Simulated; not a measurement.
# C4H8BN at 2 levels of theory: results, times and hardware

C4H8BN (SMILES BC(N)=CC=C) has 14 atoms, and is taken here as neutral and with spin multiplicity 1. A run at the r²SCAN-D4/def2-SVP level (124 basis functions) finished in 1.2 s, on 2 threads of an Intel Xeon 6975P-C (Granite Rapids). Every run below took under ten seconds.

Neighbour distances include: C–N 1.38 Å, C–C 1.34 to 1.43 Å, B–C 1.54 Å, N–H 1.00 to 1.01 Å. Single points, computed with an electronic-structure code. Hardware for each run: 2 threads of an Intel Xeon 6975P-C (Granite Rapids).

| Method | Basis | Energy (hartree) | HOMO–LUMO gap (eV) | Wall time | Notes |
| --- | --- | --- | --- | --- | --- |
| r²SCAN-D4 | def2-SVP (124 functions) | −236.46285 | 2.26 | 1.2 s | no search from other starts |
| HF | STO-3G (38 functions) | −232.28454 | – | 0.14 s |  |

No ratio is drawn from the two times, since the runs differ in settings.

The r²SCAN-D4/def2-SVP run was launched with `dft run input.yaml --threads 2 --pin off --max-ram 5220MiB --events-out events.jsonl --progress --plain --runs-dir runs`.

Times are wall-clock times, each measured once on a shared host, where other jobs can slow it. The times of the program are those of a development build of December 2026. Unless noted, its times include a search for a lower state from other starts. Results belong to these settings; their convergence is not shown here.
